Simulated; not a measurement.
# Timings for GdCuPb: PBE, r²SCAN and more

The system is a crystal of composition GdCuPb. A relaxation of cell and atoms at the r²SCAN level (6 atoms, 9×9×4 k mesh) needed 85 s, on 8 threads of an Arm Neoverse V1.

Starting cell: 6 atoms, space group P6_3/mmc, edges of 4.598, 4.598 and 7.619 Å, angles of 90°, 90° and 120°, 23.25 Å³ per atom. Relaxations of cell and atoms, computed with an electronic-structure code. Further output: populations. Settings: a 9×9×4 k mesh; spin-polarised.

| Method | Basis | Relaxed volume (Å³/atom) | Gap (eV) | Net moment (μB) | Wall time | Hardware | Notes |
| --- | --- | --- | --- | --- | --- | --- | --- |
| PBE | PAW, 420 eV | 23.59 | none | 14.13 | 32 s | 8 threads, Intel Xeon Platinum 8375C (Ice Lake) |  |
| PBEsol | PAW, 420 eV | 22.20 | none | 14.24 | 60 s | 8 threads, Arm Neoverse V1 |  |
| r²SCAN | PAW, 500 eV | 23.03 | none | 14.30 | 85 s | 8 threads, Arm Neoverse V1 | also fields on a grid |

No ratio to PBE is drawn for r²SCAN, since the runs differ in hardware and settings.

The r²SCAN run was launched with `dft run input.yaml --threads 8 --pin off --max-ram 14336MiB --backend cpu --events-out ev --progress --plain --runs-dir out`.

Each time is the wall time of a single run on a host shared with other jobs, which makes it rough. The times of the program are those of a development build of December 2026. Some runs may not have reached the lowest state. Results belong to these settings; their convergence is not shown here.
